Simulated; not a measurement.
# How long does CCSD(T) take for CH2NSi?

CH2NSi has 5 atoms, and is taken here as neutral and with spin multiplicity 2. A run at the CCSD(T)/def2-TZVPP level (132 basis functions) needed 33 s, on 2 threads of an Arm Neoverse V1. Every run below took under a minute.

Neighbour distances: Si–N 1.74 Å, C–N 1.19 Å, Si–H 1.52 Å, C–H 1.08 Å. Single points, computed with an electronic-structure code. Settings: def2-TZVPP (132 functions); unrestricted. Each one ran with 2 threads of an Arm Neoverse V1.
- PBE-D4: 2.6 s; energy −383.24163 hartree
- r²SCAN-D4: 5.0 s; energy −383.41639 hartree
- B3LYP-D4: 2.4 s; energy −383.52639 hartree
- PBE0-D4: 2.7 s; energy −383.26081 hartree
- ωB97M-V: 7.5 s; energy −383.43853 hartree
- CCSD(T) (7 frozen orbitals): 33 s; energy −382.85018 hartree, correlation energy −0.48642 hartree

No ratio to PBE-D4 is drawn for the higher levels, because of different settings or searches for a lower state.

The CCSD(T) run was launched with `dft run in.yaml --threads 2 --pin off --events-out ev --progress --plain --max-ram 4352MiB`.

Times are wall-clock times, each measured once on a shared host, where other jobs can slow it. The times of the program are those of a development build of December 2026. Unless noted, its times include a search for a lower state from other starts. Results belong to these settings; their convergence is not shown here.
